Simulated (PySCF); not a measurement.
# Timings for C6H9P: PBE, PBE0 and more

C6H9P (SMILES CC#CPC1CC1) has 16 atoms, and is taken here as neutral and with spin multiplicity 1. An NMR calculation at the PBE0/pcSseg-1 level (171 basis functions) finished in 20 s in PySCF, on 1 thread of an Arm Neoverse V1.

Neighbour distances: C–P 1.76 to 1.84 Å, C–C 1.21 to 1.50 Å, P–H 1.41 Å, C–H 1.08 to 1.09 Å. NMR calculations, run with PySCF 2.14.0 (with in-house routines). Settings: pcSseg-1 (171 functions); density fitting. Each one ran with 1 thread of an Arm Neoverse V1.
- B97-D: 29 s; mean C shielding 146.9 ppm, mean H shielding 30.17 ppm, HOMO–LUMO gap 5.00 eV
- PBE (also field gradients and a triplet excitation): 33 s; mean C shielding 146.5 ppm, mean H shielding 29.96 ppm, HOMO–LUMO gap 4.93 eV
- PBE0 (also field gradients): 20 s; mean C shielding 150.9 ppm, mean H shielding 30.08 ppm, HOMO–LUMO gap 6.96 eV

No ratio to PBE is drawn for PBE0, since the runs differ in settings.

Times are wall-clock times, each measured once on a shared host, where other jobs can slow it. The results hold for the settings shown, and need not be converged.
